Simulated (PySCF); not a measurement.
# Timings for C3H6AlFS: PBE, B3LYP and more

C3H6AlFS has 12 atoms, and is taken here as neutral and with spin multiplicity 1. An NMR calculation at the B3LYP/pcSseg-1 level (146 basis functions) needed 14 s in PySCF, on 1 thread of an Arm Neoverse V1.

Neighbour distances include: Al–S 2.29 Å, Al–F 2.04 Å, C–S 1.74 Å, Al–C 1.95 Å. NMR calculations, run with PySCF 2.14.0 (with in-house routines). Settings: pcSseg-1 (146 functions); density fitting. Each one ran with 1 thread of an Arm Neoverse V1.
- KT3: 20 s; mean C shielding 97.3 ppm, mean H shielding 28.47 ppm, HOMO–LUMO gap 4.32 eV
- PBE: 20 s; mean C shielding 89.2 ppm, mean H shielding 28.26 ppm, HOMO–LUMO gap 4.21 eV
- B3LYP: 14 s; mean C shielding 85.7 ppm, mean H shielding 28.50 ppm, HOMO–LUMO gap 5.82 eV
- LC-ωPBE: 31 s; mean C shielding 92.8 ppm, mean H shielding 28.46 ppm, HOMO–LUMO gap 11.04 eV
- PBE0: 17 s; mean C shielding 91.9 ppm, mean H shielding 28.35 ppm, HOMO–LUMO gap 6.25 eV

With matching settings and hardware, PBE0 took about 0.85 times as long as PBE. A ratio under one can come from fewer iterations or a quieter host. No ratio to PBE is drawn for B3LYP, because of possibly different loads on the hosts.

Times are wall-clock times, each measured once on a host shared with other jobs, which makes it rough. Results belong to these settings; their convergence is not shown here.
